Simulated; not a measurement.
# CH10OSeSi3 at 3 levels of theory: results, times and hardware

CH10OSeSi3 (SMILES C[Se][SiH2][SiH2]O[SiH3]) has 16 atoms, and is taken here as neutral and with spin multiplicity 1. A run at the CCSD(T)/def2-SVP level (164 basis functions) took 51 s, on 4 threads of an Arm Neoverse V1. Every run below took under a minute.

Neighbour distances include: Si–Se 2.28 Å, C–Se 1.96 Å, Si–Si 2.35 Å, Si–O 1.66 to 1.67 Å. Single points, run with an electronic-structure code. Hardware for each run: 4 threads of an Arm Neoverse V1.

| Method | Basis | Energy (hartree) | Correlation energy (hartree) | Wall time | Notes |
| --- | --- | --- | --- | --- | --- |
| MP2 | def2-TZVPP (376 functions) | −3386.44896 | −1.06021 | 15 s | 26 frozen orbitals |
| CCSD(T) | def2-SVP (164 functions) | −3385.59557 | −0.96269 | 51 s | 26 frozen orbitals |

No ratio is drawn from the two times, since the runs differ in settings.

Another geometry was used too. Neighbour distances include: Si–Se 2.30 Å, C–Se 1.96 Å, Si–Si 2.32 Å, Si–O 1.62 Å. Single point, run with an electronic-structure code. Settings: def2-SVP (164 functions); no search from other starts. r²SCAN-D4 took 2.8 s on 4 threads of an Arm Neoverse V1. Result: energy −3388.65175 hartree.

The CCSD(T)/def2-SVP run was launched with `dft run input.yaml --threads 4 --pin off --max-ram 7830MiB --events-out events.jsonl --progress --plain --runs-dir runs`.

Times are wall-clock times, each measured once on a shared host, where other jobs can slow it. The times of the program are those of a development build of December 2026. Unless noted, its times include a search for a lower state from other starts. The results hold for the settings shown, and need not be converged.
